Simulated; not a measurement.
# Timings for Zn13H30O13: PBE, PBE0 and more

Zn13H30O13 has 56 atoms, and is taken here with a charge of +1 and with spin multiplicity 2. A run at the PBE0-D4/def2-TZVP level (1207 basis functions) finished in 28 s, on one NVIDIA H100 GPU and 11 threads of an AMD EPYC 7R13 (Zen 3). Every run below took under a minute.

Neighbour distances: Zn–Zn 2.68 to 2.99 Å, Zn–O 1.92 to 2.24 Å, Zn–H 1.56 to 1.75 Å, O–H 0.98 to 1.01 Å. Single points, run with an electronic-structure code. Settings: def2-TZVP (1207 functions); unrestricted; no search from other starts; density fitting. Each run used one NVIDIA H100 GPU and 11 threads of an AMD EPYC 7R13 (Zen 3).

| Method | Energy (hartree) | Wall time | Notes |
| --- | --- | --- | --- |
| BLYP-D4 | −24129.77528 | 14 s | started from an earlier run |
| PBE-D4 | −24124.26926 | 13 s | started from an earlier run |
| PBE0-D4 | −24124.48881 | 28 s |  |

No ratio to PBE-D4 is drawn for PBE0-D4, since the runs differ in settings.

The PBE0-D4 run was launched with `dft run in.yaml --threads 11 --pin off --events-out ev --progress --plain --max-ram 110592MiB --backend cuda --devices 0, --max-vram 75GiB`.

Each time is the wall time of a single run on a shared host, where other jobs can slow it. The times of the program are those of a development build of December 2026. The results hold for the settings shown, and need not be converged.
